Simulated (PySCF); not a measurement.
# The cost of calculations on C4H9O

C4H9O has 14 atoms, and is taken here as neutral and with spin multiplicity 2. A run at the PBE0-D3(BJ)/ma-def2-TZVP level (229 basis functions) took 33 s in PySCF, on 1 thread of an Arm Neoverse N1. Every run below took under a minute.

Neighbour distances: C–O 1.43 Å, C–C 1.50 to 1.56 Å, O–H 0.96 Å, C–H 1.10 to 1.11 Å. Single point, run with PySCF 2.14.0 (with in-house routines). Settings: ma-def2-TZVP (229 functions); unrestricted; density fitting. PBE0-D3(BJ) took 33 s on 1 thread of an Arm Neoverse N1. Result: energy −232.80587 hartree, dipole 1.46 D.

Another geometry was used too. Neighbour distances: C–O 1.41 Å, C–C 1.47 to 1.54 Å, O–H 0.96 Å, C–H 1.07 to 1.10 Å. Single point, run with PySCF 2.14.0 (with in-house routines). Settings: def2-TZVP (209 functions); unrestricted; density fitting. M06-2X took 44 s on 1 thread of an Arm Neoverse V1. Result: energy −232.97066 hartree, dipole 1.67 D.

Times are wall-clock times, each measured once on a shared host, where other jobs can slow it. The results hold for the settings shown, and need not be converged.
